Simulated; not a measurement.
CH3BrSiZn: results and run times by method

CH3BrSiZn (SMILES C=[Si+][ZnH-][Br]) has 7 atoms, and is taken here as neutral and with spin multiplicity 1. A run at the r²SCAN-D4/def2-SVP level (110 basis functions) needed 2.5 s, on 2 threads of an Arm Neoverse V2. Every run below took under ten seconds.

Neighbour distances include: Zn–Br 2.34 Å, Zn–Si 2.46 Å, Si–C 1.75 Å, Zn–H 1.48 Å. Single points, run with an electronic-structure code. Hardware for each run: 2 threads of an Arm Neoverse V2.

Method     Basis                     Energy (hartree)  Wall time  Notes
r²SCAN-D4  def2-SVP (110 functions)  −4682.15099       2.5 s      no search from other starts
HF         STO-3G (53 functions)     −4626.52136       5.1 s

No ratio is drawn from the two times, since the runs differ in settings.

The r²SCAN-D4/def2-SVP run was launched with:
    dft run input.yaml --threads 2 --pin off --max-ram 4350MiB --events-out events.jsonl --progress --plain --runs-dir runs

Times are wall-clock times, each measured once on a shared host, where other jobs can slow it. The times of the program are those of a development build of December 2026. Unless noted, its times include a search for a lower state from other starts. The results hold for the settings shown, and need not be converged.
